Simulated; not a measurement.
# What HF and r²SCAN cost for CH5MgN

CH5MgN has 8 atoms, and is taken here as neutral and with spin multiplicity 1. A run at the r²SCAN-D4/def2-SVP level (71 basis functions) needed 0.90 s, on 2 threads of an Arm Neoverse V2. Every run below took under ten seconds.

Neighbour distances include: Mg–C 2.10 Å, C–N 1.26 Å, Mg–H 1.68 Å, N–H 1.04 Å. No bond of normal length joins CH3MgN, H and H, which come within 0.82 Å. Single points, computed with an electronic-structure code. Hardware for each run: 2 threads of an Arm Neoverse V2.

| Method | Basis | Energy (hartree) | Wall time | Notes |
| --- | --- | --- | --- | --- |
| r²SCAN-D4 | def2-SVP (71 functions) | −295.59530 | 0.90 s | no search from other starts |
| HF | STO-3G (24 functions) | −290.99340 | 0.06 s |  |

No cost ratio is given, since the runs differ in settings.

The r²SCAN-D4/def2-SVP run was launched with `dft run input.yaml --threads 2 --pin off --max-ram 4350MiB --events-out events.jsonl --progress --plain --runs-dir runs`.

Times are wall-clock times, each measured once on a shared host, where other jobs can slow it. The times of the program are those of a development build of December 2026. Unless noted, its times include a search for a lower state from other starts. Results belong to these settings; their convergence is not shown here.
